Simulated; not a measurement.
# Timings for TaMo23HS48: PBE, HSE06 and more

The system is a supercell of composition TaMo23HS48 with a charge of −1 per cell. A run at the HSE06 level (73 atoms, 1×1×1 shifted k mesh) took 56 s, on one NVIDIA H100 GPU and 4 threads of an AMD EPYC 7R13 (Zen 3), building on an earlier run. Every run below took under a minute.

Cell: 73 atoms, edges of 10.816, 10.816 and 12.083 Å, angles of 90°, 90° and 120°, 16.77 Å³ per atom. Single points with forces, computed with an electronic-structure code. Settings: spin-polarised; total moment held. Each one ran with one NVIDIA H100 GPU and 4 threads of an AMD EPYC 7R13 (Zen 3).

| Method | Basis | k mesh | Gap (eV) | Largest force (eV/Å) | Net moment (μB) | Wall time | Notes |
| --- | --- | --- | --- | --- | --- | --- | --- |
| PBE | PAW (an earlier set), 420 eV | 2×2×2 shifted | 0.17 | 0.095 | 1.00 | 22 s | started from an earlier run; also populations, field gradients and analysis of states |
| r²SCAN | PAW (an earlier set), 500 eV | 1×1×1 shifted | 0.55 | 0.307 | 1.00 | 7.2 s |  |
| HSE06 | PAW (an earlier set), 420 eV | 1×1×1 shifted | – | 0.613 | – | 56 s | started from an earlier run; also populations, field gradients and analysis of states |

No ratio to PBE is drawn for r²SCAN or HSE06, since the runs differ in settings. At one k point in this cell, the results of HSE06 may be off.

Times are wall-clock times, each measured once on a host shared with other jobs, which makes it rough. Other jobs may have used the GPU too. The program was a development build of December 2026, and later builds may differ in speed. With spin, its times can include a search for a lower state. Gaps lie between the cell's highest filled and lowest empty level on the k mesh. The results hold for the settings shown, and need not be converged.
